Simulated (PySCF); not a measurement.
The cost of calculations on C4H9NO

C4H9NO (SMILES C=C(O)N(C)C) has 15 atoms, and is taken here as neutral and with spin multiplicity 1. A run at the PBE0-D3(BJ)/def2-TZVP level (240 basis functions) needed 12 s in PySCF, on 1 thread of an Arm Neoverse V1.

Neighbour distances include: C–O 1.35 Å, C–N 1.38 to 1.44 Å, C–C 1.35 Å, O–H 0.96 Å. Single points, computed with PySCF 2.14.0 (with in-house routines). Settings: def2-TZVP (240 functions); density fitting. Each one ran with 1 thread of an Arm Neoverse V1.

Method       Energy (hartree)  HOMO–LUMO gap (eV)  Dipole (D)  Wall time
LDA          −285.45430        4.66                0.71        25 s
PBE-D3(BJ)   −287.54934        4.66                0.70        30 s
PBE0-D3(BJ)  −287.57177        6.65                0.69        12 s

On like hardware and at like settings, PBE0-D3(BJ) took about 0.39 times as long as PBE-D3(BJ). A ratio under one can come from fewer iterations or a quieter host.

Times are wall-clock times, each measured once on a host shared with other jobs, which makes it rough. Results belong to these settings; their convergence is not shown here.
